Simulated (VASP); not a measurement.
# Timings for Na3Fe2SbO6: PBE and r²SCAN

The system is a slab of composition Na3Fe2SbO6. A run at the r²SCAN level (12 atoms, 4×4×1 shifted k mesh) finished in 27 min in VASP, with 1 MPI rank on an AMD EPYC (Zen 5).

Cell: 12 atoms, edges of 5.222, 6.333 and 14.236 Å, angles of 90°, 90° and 74.1°. Single point with forces, stress and populations, run with VASP 6.6.1. Settings: plane waves to 520 eV with PAW (Fe, Na_pv, O, Sb); a 4×3×1 k mesh; spin-polarised. PBE took 14 min with 1 MPI rank on an AMD EPYC (Zen 5). Result: no gap, largest force 3.270 eV/Å, net moment 8.30 μB.

The forces show that the atoms are well away from equilibrium.

Another structure of this composition: 12 atoms, edges of 5.230, 5.449 and 18.194 Å, angles of 90°, 90° and 119.1°. Single point with forces and stress, run with VASP 6.6.1. Settings: plane waves to 580 eV with PAW (Fe, Na_pv, O, Sb); a 4×4×1 shifted k mesh; no spin polarisation. r²SCAN took 27 min with 1 MPI rank on an AMD EPYC (Zen 5). Result: no gap, largest force 11.381 eV/Å.

The forces show that the atoms are well away from equilibrium. The time of r²SCAN includes a first step with PBE, which took 8.3 min.

Each step of the r²SCAN run was launched with `mpirun -np 1 vasp_std > vasp.out`.

Each time is the wall time of a single run on a shared host, where other jobs can slow it. The results hold for the settings shown, and need not be converged.
